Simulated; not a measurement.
# What PBE and RPA@PBE cost for Cr3N3

Cr3N3 has 6 atoms, and is taken here as neutral and with spin multiplicity 2. A run at the RPA@PBE/def2-TZVP level (228 basis functions) needed 11 s, on 4 threads of an Intel Xeon Platinum 8581C (Emerald Rapids), building on an earlier run. Every run below took under a minute.

Neighbour distances: Cr–Cr 2.57 to 2.69 Å, Cr–N 1.71 to 2.16 Å, N–N 1.20 Å. Single points, run with an electronic-structure code. Settings: unrestricted; no search from other starts. Each one ran with 4 threads of an Intel Xeon Platinum 8581C (Emerald Rapids).

| Method | Basis | Energy (hartree) | Correlation energy (hartree) | Wall time | Notes |
| --- | --- | --- | --- | --- | --- |
| PBE-D4 | def2-TZVP (228 functions) | −3296.92068 | – | 5.5 s | started from an earlier run |
| r²SCAN-D4 | def2-TZVP (228 functions) | −3297.60139 | – | 11 s | started from an earlier run |
| HF | STO-3G (69 functions) | −3258.16895 | – | 4.3 s |  |
| B3LYP-D4 | def2-TZVP (228 functions) | −3297.78204 | – | 13 s | started from an earlier run |
| PBE0-D4 | def2-TZVP (228 functions) | −3296.89127 | – | 17 s | started from an earlier run |
| MP2 | def2-TZVP (228 functions) | −3294.95333 | −1.67308 | 17 s | 18 frozen orbitals; started from an earlier run |
| RPA@PBE | def2-TZVP (228 functions) | −3295.76100 | −2.90064 | 11 s | 18 frozen orbitals; started from an earlier run |

No ratio to PBE-D4/def2-TZVP is drawn for the higher levels, because of a start from an earlier run. ⟨S²⟩ of the unrestricted determinant reaches 7.80, against 0.75 for a pure spin state.

The RPA@PBE/def2-TZVP run was launched with `dft run in.yaml --threads 4 --pin off --events-out ev --progress --plain --max-ram 4787MiB`.

Each time is the wall time of a single run on a shared host, where other jobs can slow it. The times of the program are those of a development build of December 2026. The results hold for the settings shown, and need not be converged.
